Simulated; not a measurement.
# The cost of calculations on AlSi31C32

The system is a supercell of composition AlSi31C32. A run at the HSE06 level (64 atoms, 1×1×1 shifted k mesh) finished in 5.3 min, on 7 threads of an Arm Neoverse V2. Every run below took under ten minutes.

Cell: 64 atoms, edges of 8.714 Å, angles of 90°, 10.34 Å³ per atom. Single points with forces, populations and analysis of states, run with an electronic-structure code. Settings: a 1×1×1 shifted k mesh; spin-polarised; symmetry off. Each one ran with 7 threads of an Arm Neoverse V2.

| Method | Basis | Gap (eV) | Largest force (eV/Å) | Net moment (μB) | Wall time |
| --- | --- | --- | --- | --- | --- |
| r²SCAN | PAW, 500 eV | 0.11 | 0.143 | 1.00 | 51 s |
| HSE06 | PAW, 420 eV | – | 0.375 | – | 5.3 min |

No cost ratio is given, since the runs differ in settings. At one k point in this cell, the results of HSE06 may be off.

The HSE06 run was launched with `dft run in.yaml --threads 7 --pin off --max-ram 13300MiB --runs-dir r --events-out ev --progress --plain`.

Times are wall-clock times, each measured once on a host shared with other jobs, which makes it rough. The times of the program are those of a development build of December 2026. With spin, its times can include a search for a lower state. Gaps lie between the cell's highest filled and lowest empty level on the k mesh. The 1×1×1 mesh is coarse, and a denser one would cost more. Results belong to these settings; their convergence is not shown here.
